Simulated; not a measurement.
The cost of calculations on Ga47N48

The system is a supercell of composition Ga47N48 with a charge of −2 per cell. A run at the HSE06 level (95 atoms, 1×1×1 shifted k mesh) needed 4.7 min, on one NVIDIA H100 GPU and 5 threads of an AMD EPYC 7R13 (Zen 3), building on an earlier run. Every run below took under five minutes.

Cell: 95 atoms, edges of 11.150, 11.150 and 10.487 Å, angles of 90°, 90° and 120°, 11.88 Å³ per atom. Single points with forces, computed with an electronic-structure code. Settings: a 1×1×1 shifted k mesh; spin-polarised; total moment held. Each run used one NVIDIA H100 GPU and 5 threads of an AMD EPYC 7R13 (Zen 3).

Method  Basis                         Gap (eV)  Largest force (eV/Å)  Net moment (μB)  Wall time  Notes
PBE     PAW (an earlier set), 420 eV  0.01      0.015                 1.00             6.2 s      started from an earlier run
r²SCAN  PAW (an earlier set), 500 eV  0.02      0.232                 1.00             17 s
HSE06   PAW (an earlier set), 420 eV  0.46      0.522                 1.00             4.7 min    started from an earlier run; also populations, field gradients and analysis of states

No ratio to PBE is drawn for r²SCAN or HSE06, since the runs differ in settings. The gap is 0.45 eV wider with HSE06 than with PBE. At one k point in this cell, the results of HSE06 may be off.

Another structure of this composition, at the start: 95 atoms, edges of 9.548, 11.025 and 10.371 Å, angles of 90°, 11.49 Å³ per atom. Relaxation of the atoms, computed with an electronic-structure code. Further output: populations and analysis of states. Settings: plane waves to 420 eV with PAW; a 1×1×1 shifted k mesh; spin-polarised; symmetry off. HSE06 took 4.6 min on one NVIDIA GB300 GPU and 8 threads of an Arm Neoverse V2. Result: gap 1.36 eV, net moment 1.00 μB.

At one k point in this cell, the results of HSE06 may be off.

The HSE06 (relaxation) run was launched with:
    dft run in.yaml --threads 8 --pin off --max-ram 118750MiB --runs-dir r --events-out ev --progress --plain --backend cuda --devices 0,

Times are wall-clock times, each measured once on a host shared with other jobs, which makes it rough. Other jobs may have used the GPU too. The program was a development build of December 2026, and later builds may differ in speed. With spin, its times can include a search for a lower state. Gaps lie between the cell's highest filled and lowest empty level on the k mesh. Results belong to these settings; their convergence is not shown here.
